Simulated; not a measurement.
# Timings for Ga10Sb9As: r²SCAN and HSE06

The system is an interface cell of composition Ga10Sb9As. A run at the HSE06 level (20 atoms, 4×3×1 k mesh) needed 27 s, on one NVIDIA GB300 GPU and 8 threads of an Arm Neoverse V2.

Cell: 20 atoms, edges of 4.002, 5.660 and 22.911 Å, angles of 90°. Single points with forces, populations and analysis of states, run with an electronic-structure code. Settings: a 4×3×1 k mesh; no spin polarisation. Each one ran with one NVIDIA GB300 GPU and 8 threads of an Arm Neoverse V2.
- r²SCAN (plane waves to 500 eV with PAW): 3.5 s; no gap, largest force 0.101 eV/Å
- HSE06 (plane waves to 420 eV with PAW): 27 s; no gap, largest force 0.188 eV/Å

No ratio is drawn from the two times, since the runs differ in settings.

The HSE06 run was launched with `dft run in.yaml --threads 8 --pin off --max-ram 118750MiB --runs-dir r --events-out ev --progress --plain --backend cuda --devices 0,`.

Times are wall-clock times, each measured once on a shared host, where other jobs can slow it. Other jobs may have used the GPU too. The program was a development build of December 2026, and later builds may differ in speed. The results hold for the settings shown, and need not be converged.
